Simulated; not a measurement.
# Timings for CH3BrTe: r²SCAN and PBE0

CH3BrTe (SMILES C[Te]Br) has 6 atoms, and is taken here as neutral and with spin multiplicity 3, which need not be its ground state. A run at the PBE0/def2-TZVPD level (180 basis functions) finished in 29 s, on 1 thread of an Intel Xeon at 2.5 GHz (Skylake/Cascade Lake). Every run below took under a minute.

Neighbour distances: Te–Br 2.54 Å, C–Te 2.17 Å, C–H 1.10 to 1.11 Å. Single point, computed with an electronic-structure code. Settings: def2-TZVPD (180 functions); unrestricted; core potential. PBE0 took 29 s on 1 thread of an Intel Xeon at 2.5 GHz (Skylake/Cascade Lake). Result: energy −2881.73266 hartree.

Another geometry was used too. Neighbour distances: Te–Br 2.48 Å, C–Te 2.16 Å, C–H 1.08 Å. Single point, run with an electronic-structure code. Settings: def2-SVP (87 functions); unrestricted; no search from other starts; core potential. r²SCAN-D4 took 6.9 s on 1 thread of an Intel Xeon at 2.5 GHz (Skylake/Cascade Lake). Result: energy −2881.76184 hartree.

The PBE0/def2-TZVPD run was launched with `dft run input.yaml --threads 1 --pin off --max-ram 2610MiB --events-out events.jsonl --progress --plain --runs-dir runs`.

Times are wall-clock times, each measured once on a shared host, where other jobs can slow it. The program was a development build of December 2026, and later builds may differ in speed. Unless noted, its times include a search for a lower state from other starts. Results belong to these settings; their convergence is not shown here.
